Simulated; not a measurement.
# The cost of calculations on BSi2H6OCl

BSi2H6OCl (SMILES [SiH3]O[SiH2]BCl) has 11 atoms, and is taken here as neutral and with spin multiplicity 1. A run at the r²SCAN-D4/def2-SVP level (112 basis functions) took 1.6 s, on 2 threads of an Intel Xeon Platinum 8488C (Sapphire Rapids). Every run below took under ten seconds.

Neighbour distances include: B–Cl 1.69 Å, Si–O 1.62 to 1.63 Å, B–Si 1.98 Å, Si–H 1.46 to 1.47 Å. Single points, computed with an electronic-structure code. Each one ran with 2 threads of an Intel Xeon Platinum 8488C (Sapphire Rapids).
- r²SCAN-D4 (def2-SVP, 112 functions; no search from other starts): 1.6 s; energy −1142.39758 hartree, HOMO–LUMO gap 3.76 eV
- HF (STO-3G, 43 functions): 0.24 s; energy −1127.54866 hartree

No ratio is drawn from the two times, since the runs differ in settings.

The r²SCAN-D4/def2-SVP run was launched with `dft run input.yaml --threads 2 --pin off --max-ram 4350MiB --events-out events.jsonl --progress --plain --runs-dir runs`.

Times are wall-clock times, each measured once on a host shared with other jobs, which makes it rough. The program was a development build of December 2026, and later builds may differ in speed. Unless noted, its times include a search for a lower state from other starts. Results belong to these settings; their convergence is not shown here.
